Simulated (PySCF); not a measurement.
# How long does M06-L take for PbH12O6?

PbH12O6 has 19 atoms, and is taken here with a charge of +4 and with spin multiplicity 1. A run at the M06-L level (170 basis functions) finished in 19 s in PySCF, on 4 threads of an Intel Xeon Platinum 8488C (Sapphire Rapids), building on an earlier run.

Neighbour distances: Pb–O 2.22 Å, O–H 0.99 Å. Single points with forces, run with PySCF 2.14.0. Settings: Pb def2-SVP with ECP60, O def2-SVP, H def2-SVP (170 functions); density fitting; started from an earlier run. Each one ran with 4 threads of an Intel Xeon Platinum 8488C (Sapphire Rapids).

| Method | Energy (hartree) | HOMO–LUMO gap (eV) | Wall time |
| --- | --- | --- | --- |
| BP86 | −649.31117 | 2.21 | 11 s |
| M06-L | −649.23687 | 2.77 | 19 s |

No cost ratio is given, because of a start from an earlier run.

The M06-L run was launched with `OMP_NUM_THREADS=4 python run.py`.

Times are wall-clock times, each measured once on a host shared with other jobs, which makes it rough. Results belong to these settings; their convergence is not shown here.
